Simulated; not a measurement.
# The cost of calculations on Si40NH18Cl7

The system is a slab of composition Si40NH18Cl7. A run at the HSE06-D3(BJ) level (66 atoms, 1×1×1 k mesh) needed 9.3 s, on one NVIDIA H100 GPU and 4 threads of an AMD EPYC 7R13 (Zen 3). Every run below took under ten seconds.

Cell: 66 atoms, edges of 10.862, 10.862 and 24.070 Å, angles of 90°. Single points, computed with an electronic-structure code. Settings: a 1×1×1 k mesh; no spin polarisation. Each one ran with one NVIDIA H100 GPU and 4 threads of an AMD EPYC 7R13 (Zen 3).

| Method | Basis | Gap (eV) | Largest force (eV/Å) | Wall time | Notes |
| --- | --- | --- | --- | --- | --- |
| LDA | PAW, 420 eV | 1.22 | 0.601 | 2.9 s | also forces |
| PBE | PAW, 420 eV | 1.34 | 0.292 | 3.3 s | also forces |
| r²SCAN | PAW, 500 eV | 1.59 | 0.484 | 6.2 s | also forces |
| HSE06-D3(BJ) | PAW, 420 eV | 2.09 | – | 9.3 s |  |

No ratio to PBE is drawn for r²SCAN or HSE06-D3(BJ), since the runs differ in settings. The gap is 0.75 eV wider with HSE06-D3(BJ) than with PBE.

Times are wall-clock times, each measured once on a shared host, where other jobs can slow it. Other jobs may have used the GPU too. The program was a development build of December 2026, and later builds may differ in speed. Gaps lie between the cell's highest filled and lowest empty level on the k mesh. The results hold for the settings shown, and need not be converged.
